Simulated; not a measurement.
# How long does PBE0 take for HfNH4OCl3?

HfNH4OCl3 has 10 atoms, and is taken here as neutral and with spin multiplicity 1. A geometry optimisation at the PBE0-D4/def2-SVP level (134 basis functions) needed 32 s, on 4 threads of an Arm Neoverse V2. Every run below took under five minutes.

Neighbour distances at the start: Hf–Cl 2.35 to 2.48 Å, Hf–O 1.88 Å, O–H 0.96 Å, N–H 1.02 to 1.04 Å. No bond of normal length joins HfHOCl3 and NH3, which come within 2.57 Å. Geometry optimisation, computed with an electronic-structure code. Settings: def2-SVP (134 functions); core potential. PBE0-D4 took 32 s on 4 threads of an Arm Neoverse V2. Result: energy −1560.21996 hartree, dipole 2.51 D.

Neighbour distances at the start: Hf–Cl 2.35 to 2.36 Å, Hf–O 2.03 Å, O–H 0.97 Å, N–H 1.03 to 1.04 Å. No bond of normal length joins HfHOCl3 and NH3, which come within 2.22 Å. Geometry optimisation, run with an electronic-structure code. Settings: def2-SVP (134 functions); core potential. revPBE-D4 took 68 s on 4 threads of an Arm Neoverse V1. Result: energy −1560.58770 hartree, dipole 5.72 D.

The PBE0-D4 run was launched with `dft run input.yaml --threads 4 --pin off --max-ram 5120MiB --backend cpu --events-out ev --progress --plain --runs-dir out`.

Times are wall-clock times, each measured once on a host shared with other jobs, which makes it rough. The program was a development build of December 2026, and later builds may differ in speed. Unless noted, its times include a search for a lower state from other starts. The results hold for the settings shown, and need not be converged.
